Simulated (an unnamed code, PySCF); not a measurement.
# The cost of calculations on C5H9FO

C5H9FO (SMILES COC1(F)CCC1) has 16 atoms, and is taken here as neutral and with spin multiplicity 1. A run at the CCSD(T)/def2-SVP level (143 basis functions) needed 78 s in the unnamed code, on 2 threads of an Arm Neoverse V1.

Neighbour distances: C–F 1.39 Å, C–O 1.37 to 1.42 Å, C–C 1.53 to 1.55 Å, C–H 1.10 to 1.11 Å. Single points, run with the unnamed code. Each run used 2 threads of an Arm Neoverse V1.
- MP2 (def2-TZVPP, 343 functions; 7 frozen orbitals): 19 s; energy −370.32493 hartree, correlation energy −1.33004 hartree
- CCSD(T) (def2-SVP, 143 functions; 7 frozen orbitals): 78 s; energy −369.72308 hartree, correlation energy −1.15634 hartree

No cost ratio is given, since the runs differ in settings.

Another geometry was used too. Neighbour distances: C–F 1.39 Å, C–O 1.37 to 1.42 Å, C–C 1.53 to 1.54 Å, C–H 1.09 Å. NMR calculation, run with PySCF 2.14.0 (with in-house routines). Settings: pcSseg-1 (164 functions); density fitting; PBE0. Result: mean C shielding 136.9 ppm, mean H shielding 29.04 ppm, HOMO–LUMO gap 9.41 eV.

Another geometry was used too. Neighbour distances: C–F 1.37 Å, C–O 1.39 to 1.41 Å, C–C 1.54 Å, C–H 1.09 Å. Single point, run with the unnamed code. Settings: def2-SVP (143 functions); no search from other starts. r²SCAN-D4 took 4.2 s on 2 threads of an Arm Neoverse V1. Result: energy −370.49700 hartree, HOMO–LUMO gap 7.35 eV.

The CCSD(T)/def2-SVP run was launched with `dft run input.yaml --threads 2 --pin off --max-ram 5220MiB --events-out events.jsonl --progress --plain --runs-dir runs`.

Each time is the wall time of a single run on a shared host, where other jobs can slow it. The times of the unnamed code are those of a development build of December 2026. Unless noted, its times include a search for a lower state from other starts. Results belong to these settings; their convergence is not shown here.
